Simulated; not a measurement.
What PBEsol and HSE06 cost for K7Ta8SiO24

The system is a supercell of composition K7Ta8SiO24 with a charge of +2 per cell. A run at the HSE06 level (40 atoms, 1×1×1 shifted k mesh) finished in 2.6 min, on 7 threads of an Arm Neoverse V2. Every run below took under five minutes.

Starting cell: 40 atoms, edges of 7.971 Å, angles of 90°, 12.66 Å³ per atom. Relaxation of the atoms, computed with an electronic-structure code. Further output: populations. Settings: plane waves to 420 eV with PAW; a 1×1×1 shifted k mesh; spin-polarised; symmetry off. PBEsol took 1.8 min on 7 threads of an Arm Neoverse V2. Result: gap 1.49 eV, net moment 1.00 μB.

Cell: 40 atoms, edges of 7.971 Å, angles of 90°, 12.66 Å³ per atom. Its atoms' positions may differ from those above. Single point with forces, populations and analysis of states, run with an electronic-structure code. Settings: plane waves to 420 eV with PAW; a 1×1×1 shifted k mesh; spin-polarised; symmetry off. HSE06 took 2.6 min on 7 threads of an Arm Neoverse V2. Result: gap 3.02 eV, largest force 0.731 eV/Å, net moment 1.00 μB.

The forces show that the atoms are well away from equilibrium.

The HSE06 run was launched with:
    dft run in.yaml --threads 7 --pin off --max-ram 13300MiB --runs-dir r --events-out ev --progress --plain

Each time is the wall time of a single run on a shared host, where other jobs can slow it. The program was a development build of December 2026, and later builds may differ in speed. With spin, its times can include a search for a lower state. Gaps lie between the cell's highest filled and lowest empty level on the k mesh. The 1×1×1 mesh is coarse, and a denser one would cost more. The results hold for the settings shown, and need not be converged.
